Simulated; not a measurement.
# C8H21GeN3 at 2 levels of theory: results, times and hardware

C8H21GeN3 has 33 atoms, and is taken here with a charge of +1 and with spin multiplicity 2. A run at the PBE0-D4/def2-SVP level (291 basis functions) needed 26 s, on 4 threads of an Arm Neoverse V2. Every run below took under a minute.

Neighbour distances include: Ge–N 1.84 to 1.86 Å, Ge–C 1.96 Å, C–N 1.45 to 1.46 Å, C–C 1.35 to 1.53 Å. Single points, computed with an electronic-structure code. Settings: def2-SVP (291 functions); unrestricted; no search from other starts. Each one ran with 4 threads of an Arm Neoverse V2.

| Method | Energy (hartree) | Wall time | Notes |
| --- | --- | --- | --- |
| PBE-D4 | −2556.94912 | 11 s | started from an earlier run |
| PBE0-D4 | −2557.05347 | 26 s |  |

No cost ratio is given, since the runs differ in settings.

The PBE0-D4 run was launched with `dft run in.yaml --threads 4 --pin off --events-out ev --progress --plain --max-ram 6963MiB`.

Times are wall-clock times, each measured once on a shared host, where other jobs can slow it. The times of the program are those of a development build of December 2026. The results hold for the settings shown, and need not be converged.
